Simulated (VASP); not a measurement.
# H4SO5 at 2 levels of theory: results, times and hardware

The system is a periodic cell of composition H4SO5. A run at the r²SCAN level (40 atoms, 3×3×3 k mesh) needed 74 min in VASP, with 1 MPI rank on an Intel Xeon Platinum 8375C (Ice Lake).

Cell: 40 atoms, space group Pc, edges of 7.230, 7.050 and 8.260 Å, angles of 90°, 106.8° and 90°, 10.08 Å³ per atom. Single points with forces, stress and field gradients, computed with VASP 6.6.1. Settings: plane waves to 520 eV with PAW (H, O, S); a 3×3×3 k mesh; no spin polarisation.

| Method | Gap (eV) | Pressure (GPa) | Largest force (eV/Å) | Wall time | Hardware |
| --- | --- | --- | --- | --- | --- |
| PBE | 5.65 | 0.2 | 0.197 | 8.6 min | 1 MPI rank, Intel Xeon Platinum 8559C (Emerald Rapids) |
| r²SCAN | 6.26 | −4.3 | 0.771 | 74 min | 1 MPI rank, Intel Xeon Platinum 8375C (Ice Lake) |

No cost ratio is given, since the runs differ in hardware and settings. From PBE to r²SCAN the gap goes from 5.65 to 6.26 eV. The time of r²SCAN includes a first step with PBE, which took 14 min.

Each step of the r²SCAN run was launched with `mpirun -np 1 vasp_std > vasp.out`.

Times are wall-clock times, each measured once on a shared host, where other jobs can slow it. Gaps are read on the k mesh, which can miss the band edges. Results belong to these settings; their convergence is not shown here.
